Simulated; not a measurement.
# The cost of calculations on C6H11BO3

C6H11BO3 (SMILES CC1=CC(C)=[O+][B-](C)(O)O1) has 21 atoms, and is taken here as neutral and with spin multiplicity 1. A run at the CCSD(T)/def2-TZVPP level (464 basis functions) finished in 52 s, on one NVIDIA H100 GPU and 4 threads of an AMD EPYC 7R13 (Zen 3). Every run below took under a minute.

Neighbour distances include: C–O 1.27 Å, B–O 1.40 to 1.56 Å, C–C 1.39 to 1.49 Å, B–C 1.59 Å. Single points, computed with an electronic-structure code. Hardware for each run: one NVIDIA H100 GPU and 4 threads of an AMD EPYC 7R13 (Zen 3).

| Method | Basis | Energy (hartree) | Correlation energy (hartree) | HOMO–LUMO gap (eV) | Dipole (D) | Wall time | Notes |
| --- | --- | --- | --- | --- | --- | --- | --- |
| LDA | def2-TZVPP (464 functions) | −482.03836 | – | 3.14 | – | 5.5 s |  |
| BLYP-D4 | def2-TZVPP (464 functions) | −485.97186 | – | 3.20 | – | 7.5 s |  |
| B97M-V | def2-TZVPP (464 functions) | −486.06114 | – | 3.71 | – | 8.0 s |  |
| r²SCAN-D4 | def2-TZVPP (464 functions) | −485.84253 | – | 3.56 | 5.64 | 9.5 s | also forces |
| HSE06-D4 | def2-TZVPP (464 functions) | −485.52832 | – | 4.47 | – | 8.5 s |  |
| PBE0-D4 | def2-TZVPP (464 functions) | −485.55515 | – | 5.24 | – | 6.0 s |  |
| ωB97X-V | def2-TZVPP (464 functions) | −485.95367 | – | 9.66 | – | 7.0 s |  |
| B2PLYP | def2-TZVPP (464 functions) | −485.71355 | – | – | – | 3.9 s | 10 frozen orbitals |
| MP2 | def2-QZVPP (900 functions) | −485.14540 | −1.92209 | – | – | 9.0 s | 10 frozen orbitals |
| RPA@PBE | def2-TZVPP (464 functions) | −485.95498 | −2.86480 | – | – | 8.0 s | 10 frozen orbitals |
| CCSD(T) | def2-TZVPP (464 functions) | −485.12977 | −1.92795 | – | – | 52 s | 10 frozen orbitals |

No ratio to LDA/def2-TZVPP is drawn for the higher levels, because of different settings or a GPU on a shared host.

The CCSD(T)/def2-TZVPP run was launched with `dft run in.yaml --threads 4 --pin off --events-out ev --progress --plain --max-ram 66560MiB --backend cuda --devices 0, --max-vram 37GiB`.

Each time is the wall time of a single run on a host shared with other jobs, which makes it rough. Other jobs may have used the GPU too. The times of the program are those of a development build of December 2026. Unless noted, its times include a search for a lower state from other starts. The results hold for the settings shown, and need not be converged.
